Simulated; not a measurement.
The cost of calculations on C2H5BOSe

C2H5BOSe (SMILES CBOC=[Se]) has 10 atoms, and is taken here as neutral and with spin multiplicity 1. A run at the CCSD(T)/def2-TZVPP level (242 basis functions) finished in 2.2 min, on 4 threads of an Intel Xeon Platinum 8175M (Skylake).

Neighbour distances include: C–Se 1.76 Å, C–O 1.32 Å, B–O 1.38 Å, B–C 1.55 Å. Single points, run with an electronic-structure code. Hardware for each run: 4 threads of an Intel Xeon Platinum 8175M (Skylake).

Method     Basis                       Energy (hartree)  Correlation energy (hartree)  HOMO–LUMO gap (eV)  Dipole (D)  Wall time  Notes
PBE-D4     def2-TZVPP (242 functions)  −2580.35240       –                             2.21                1.48        2.8 s      also forces
r²SCAN-D4  def2-TZVPP (242 functions)  −2580.82204       –                             2.55                1.67        4.6 s      also forces
PBE0-D4    def2-TZVPP (242 functions)  −2580.44020       –                             4.23                –           3.2 s
ωB97M-V    def2-TZVPP (242 functions)  −2580.72263       –                             8.48                1.55        11 s       also forces
ωB97X-V    def2-TZVPP (242 functions)  −2580.65463       –                             8.67                –           8.0 s
B2PLYP     def2-TZVPP (242 functions)  −2580.40957       –                             –                   –           7.0 s      13 frozen orbitals
MP2        def2-QZVPP (467 functions)  −2579.46214       −1.28382                      –                   –           29 s       13 frozen orbitals
CCSD(T)    def2-TZVPP (242 functions)  −2579.12756       −1.00490                      –                   –           2.2 min    13 frozen orbitals

With matching settings and hardware, r²SCAN-D4/def2-TZVPP took about 1.6 times as long as PBE-D4/def2-TZVPP, and ωB97M-V/def2-TZVPP about 3.9 times. No ratio to PBE-D4/def2-TZVPP is drawn for the other higher levels, since the runs differ in settings.

The CCSD(T)/def2-TZVPP run was launched with:
    dft run in.yaml --threads 4 --pin off --events-out ev --progress --plain --max-ram 10444MiB

Times are wall-clock times, each measured once on a host shared with other jobs, which makes it rough. The times of the program are those of a development build of December 2026. Unless noted, its times include a search for a lower state from other starts. The results hold for the settings shown, and need not be converged.
